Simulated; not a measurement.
Mg2Ga46O72 at 2 levels of theory: results, times and hardware

The system is a supercell of composition Mg2Ga46O72. A run at the HSE06 level (120 atoms, 1×1×1 shifted k mesh) finished in 2.9 min, on one NVIDIA H100 GPU and 4 threads of an AMD EPYC 7R13 (Zen 3). Every run below took under five minutes.

Cell: 120 atoms, edges of 12.277, 9.142 and 11.621 Å, angles of 90°, 103.7° and 90°, 10.56 Å³ per atom. Single points with forces, populations, fields on a grid and analysis of states, run with an electronic-structure code. Settings: a 1×1×1 shifted k mesh; no spin polarisation; symmetry off. Each one ran with one NVIDIA H100 GPU and 4 threads of an AMD EPYC 7R13 (Zen 3).

Method  Basis        Gap (eV)  Largest force (eV/Å)  Wall time
r²SCAN  PAW, 500 eV  0.03      0.134                 17 s
HSE06   PAW, 420 eV  0.19      0.515                 2.9 min

No ratio is drawn from the two times, since the runs differ in settings. At one k point in this cell, the results of HSE06 may be off.

The HSE06 run was launched with:
    dft run in.yaml --threads 4 --pin off --max-ram 42750MiB --runs-dir r --events-out ev --progress --plain --backend cuda --devices 0, --max-vram 37GiB

Times are wall-clock times, each measured once on a host shared with other jobs, which makes it rough. Other jobs may have used the GPU too. The program was a development build of December 2026, and later builds may differ in speed. Gaps lie between the cell's highest filled and lowest empty level on the k mesh. The results hold for the settings shown, and need not be converged.
